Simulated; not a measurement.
AsBr3: results and run times by method

AsBr3 (SMILES Br[As](Br)Br) has 4 atoms, and is taken here as neutral and with spin multiplicity 3, which need not be its ground state. A run at the CCSD(T)/cc-pVDZ level (108 basis functions) needed 3.2 min, on 1 thread of an AMD EPYC 9R45 (Zen 5). Every run below took under five minutes.

Neighbour distances: As–Br 2.33 Å. Single points, computed with an electronic-structure code. Settings: cc-pVDZ (108 functions); unrestricted. Each run used 1 thread of an AMD EPYC 9R45 (Zen 5).

Method   Energy (hartree)  Correlation energy (hartree)  Wall time  Notes
PBE      −9956.69853       –                             27 s
revPBE   −9957.34647       –                             24 s
r²SCAN   −9958.13046       –                             68 s
HF       −9951.26067       –                             45 s
B3LYP    −9958.29963       –                             45 s
BHLYP    −9958.12224       –                             52 s
PBE0     −9957.01548       –                             57 s
B2PLYP   −9956.46781       –                             1.7 min    36 frozen orbitals
MP2      −9951.75228       −0.49160                      61 s       36 frozen orbitals
RPA@PBE  −9952.00225       −0.81197                      35 s       36 frozen orbitals
CCSD(T)  −9951.79919       −0.53852                      3.2 min    36 frozen orbitals

No ratio to PBE is drawn for the higher levels, because of different settings or searches for a lower state. MP2 gives 91 % of the correlation energy of CCSD(T).

The CCSD(T) run was launched with:
    dft run in.yaml --threads 1 --pin off --max-ram 3480MiB --events-out events.jsonl --progress --plain --runs-dir runs

Times are wall-clock times, each measured once on a host shared with other jobs, which makes it rough. The program was a development build of December 2026, and later builds may differ in speed. Unless noted, its times include a search for a lower state from other starts. Results belong to these settings; their convergence is not shown here.
